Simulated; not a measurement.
# Si2H3Cl: results and run times by method

Si2H3Cl has 6 atoms, and is taken here as neutral and with spin multiplicity 1. A run at the CCSD(T)/def2-TZVPP level (168 basis functions) needed 26 s, on 2 threads of an Arm Neoverse V1. Every run below took under a minute.

Neighbour distances: Si–Cl 2.05 Å, Si–Si 2.18 Å, Si–H 1.48 to 1.49 Å. Single points, run with an electronic-structure code. Settings: def2-TZVPP (168 functions). Each one ran with 2 threads of an Arm Neoverse V1.
- PBE-D4: 2.3 s; energy −1040.52137 hartree
- r²SCAN-D4: 5.0 s; energy −1040.91910 hartree
- B3LYP-D4: 3.4 s; energy −1041.06995 hartree
- PBE0-D4: 3.1 s; energy −1040.60940 hartree, HOMO–LUMO gap 3.83 eV
- ωB97M-V: 11 s; energy −1040.92600 hartree
- CCSD(T) (15 frozen orbitals): 26 s; energy −1039.61539 hartree, correlation energy −0.49963 hartree

At the same numerical settings on the same kind of machine, ωB97M-V took about 2.1 times as long as r²SCAN-D4, and CCSD(T) about 5.2 times. No ratio to r²SCAN-D4 is drawn for B3LYP-D4 or PBE0-D4, because of possibly different loads on the hosts.

The CCSD(T) run was launched with `dft run in.yaml --threads 2 --pin off --events-out ev --progress --plain --max-ram 4352MiB`.

Each time is the wall time of a single run on a shared host, where other jobs can slow it. The times of the program are those of a development build of December 2026. Unless noted, its times include a search for a lower state from other starts. Results belong to these settings; their convergence is not shown here.
